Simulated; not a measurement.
The cost of calculations on C3H12B8

C3H12B8 has 23 atoms, and is taken here as neutral and with spin multiplicity 1. A run at the MP2/def2-SVP level (214 basis functions) needed 2.9 s, on 4 threads of an Intel Xeon 6975P-C (Granite Rapids), building on an earlier run.

Neighbour distances include: C–C 1.52 Å, B–C 1.66 to 1.73 Å, B–B 1.77 to 1.84 Å, C–H 1.10 Å. Single points, computed with an electronic-structure code. Settings: no search from other starts. Each run used 4 threads of an Intel Xeon 6975P-C (Granite Rapids).

Method     Basis                      Energy (hartree)  Correlation energy (hartree)  HOMO–LUMO gap (eV)  Wall time  Notes
PBE-D4     def2-TZVP (413 functions)  −320.08473        –                             5.53                5.5 s      started from an earlier run
r²SCAN-D4  def2-TZVP (413 functions)  −320.35754        –                             5.91                9.0 s      started from an earlier run
HF         STO-3G (67 functions)      −314.21807        –                             15.05               0.50 s
B3LYP-D4   def2-SVPD (316 functions)  −320.27880        –                             –                   9.0 s      unrestricted
BHLYP-D4   def2-TZVP (413 functions)  −320.35838        –                             9.24                9.0 s      started from an earlier run
ωB97X-V    def2-TZVP (413 functions)  −320.48820        –                             11.58               17 s       started from an earlier run
MP2        def2-SVP (214 functions)   −319.05567        −1.22218                      –                   2.9 s      11 frozen orbitals; started from an earlier run

No ratio to PBE-D4/def2-TZVP is drawn for the higher levels, because of different settings or a start from an earlier run.

The MP2/def2-SVP run was launched with:
    dft run in.yaml --threads 4 --pin off --events-out ev --progress --plain --max-ram 6963MiB

Each time is the wall time of a single run on a host shared with other jobs, which makes it rough. The program was a development build of December 2026, and later builds may differ in speed. Results belong to these settings; their convergence is not shown here.
